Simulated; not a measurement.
# The cost of calculations on CrO2F2

CrO2F2 has 5 atoms, and is taken here as neutral and with spin multiplicity 3, which need not be its ground state. A run at the PBE0-D4/def2-TZVP level (169 basis functions) took 11 s, on 4 threads of an Arm Neoverse V1.

Neighbour distances: Cr–F 1.69 Å, Cr–O 1.54 Å. Single points, run with an electronic-structure code. Settings: def2-TZVP (169 functions); unrestricted; no search from other starts. Each one ran with 4 threads of an Arm Neoverse V1.

| Method | Energy (hartree) | Wall time | Notes |
| --- | --- | --- | --- |
| PBE-D4 | −1394.25992 | 3.0 s | started from an earlier run |
| r²SCAN-D4 | −1394.62874 | 7.5 s | started from an earlier run |
| PBE0-D4 | −1394.18924 | 11 s |  |

No ratio to PBE-D4 is drawn for r²SCAN-D4 or PBE0-D4, because of different settings or a start from an earlier run.

The PBE0-D4 run was launched with `dft run in.yaml --threads 4 --pin off --events-out ev --progress --plain --max-ram 3916MiB`.

Times are wall-clock times, each measured once on a shared host, where other jobs can slow it. The program was a development build of December 2026, and later builds may differ in speed. Results belong to these settings; their convergence is not shown here.
